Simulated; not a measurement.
How long does CCSD(T) take for Al2O3?

Al2O3 has 5 atoms, and is taken here as neutral and with spin multiplicity 5, which need not be its ground state. A run at the CCSD(T)/def2-TZVPP level (177 basis functions) finished in 2.3 min, on 4 threads of an Arm Neoverse V1, building on an earlier run. Every run below took under five minutes.

Neighbour distances: Al–O 1.72 to 1.78 Å. Single points, run with an electronic-structure code. Settings: unrestricted; no search from other starts. Each one ran with 4 threads of an Arm Neoverse V1.

Method     Basis                       Energy (hartree)  Correlation energy (hartree)  Wall time  Notes
PBE-D4     def2-TZVP (167 functions)   −710.10612        –                             2.5 s      started from an earlier run
r²SCAN-D4  def2-TZVP (167 functions)   −710.45768        –                             12 s       started from an earlier run
HF         STO-3G (33 functions)       −699.53848        –                             0.15 s
HSE06-D4   def2-TZVP (167 functions)   −710.12117        –                             7.5 s      started from an earlier run
PBE0-D4    def2-TZVP (167 functions)   −710.14307        –                             7.5 s      started from an earlier run
PBE-QIDH   def2-TZVP (167 functions)   −709.92526        –                             6.0 s      13 frozen orbitals; started from an earlier run
MP2        def2-TZVP (167 functions)   −709.29947        −0.69752                      2.5 s      13 frozen orbitals; started from an earlier run
CCSD(T)    def2-TZVPP (177 functions)  −709.35218        −0.74992                      2.3 min    13 frozen orbitals; started from an earlier run

No ratio to PBE-D4/def2-TZVP is drawn for the higher levels, because of different settings or a start from an earlier run.

The CCSD(T)/def2-TZVPP run was launched with:
    dft run in.yaml --threads 4 --pin off --events-out ev --progress --plain --max-ram 4787MiB

Times are wall-clock times, each measured once on a host shared with other jobs, which makes it rough. The program was a development build of December 2026, and later builds may differ in speed. The results hold for the settings shown, and need not be converged.
